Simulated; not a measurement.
# What HF and r²SCAN cost for AlSi2H6F

AlSi2H6F has 10 atoms, and is taken here as neutral and with spin multiplicity 1. A run at the r²SCAN-D4/def2-SVP level (98 basis functions) needed 1.6 s, on 2 threads of an Arm Neoverse V2. Every run below took under ten seconds.

Neighbour distances include: Si–Si 2.39 Å, Al–Si 2.47 Å, Al–F 1.66 Å, Si–H 1.47 to 1.50 Å. Single points, computed with an electronic-structure code. Each one ran with 2 threads of an Arm Neoverse V2.

| Method | Basis | Energy (hartree) | Wall time | Notes |
| --- | --- | --- | --- | --- |
| r²SCAN-D4 | def2-SVP (98 functions) | −924.40245 | 1.6 s | no search from other starts |
| HF | STO-3G (38 functions) | −911.68612 | 0.12 s |  |

No ratio is drawn from the two times, since the runs differ in settings.

The r²SCAN-D4/def2-SVP run was launched with `dft run input.yaml --threads 2 --pin off --max-ram 4350MiB --events-out events.jsonl --progress --plain --runs-dir runs`.

Each time is the wall time of a single run on a host shared with other jobs, which makes it rough. The program was a development build of December 2026, and later builds may differ in speed. Unless noted, its times include a search for a lower state from other starts. The results hold for the settings shown, and need not be converged.
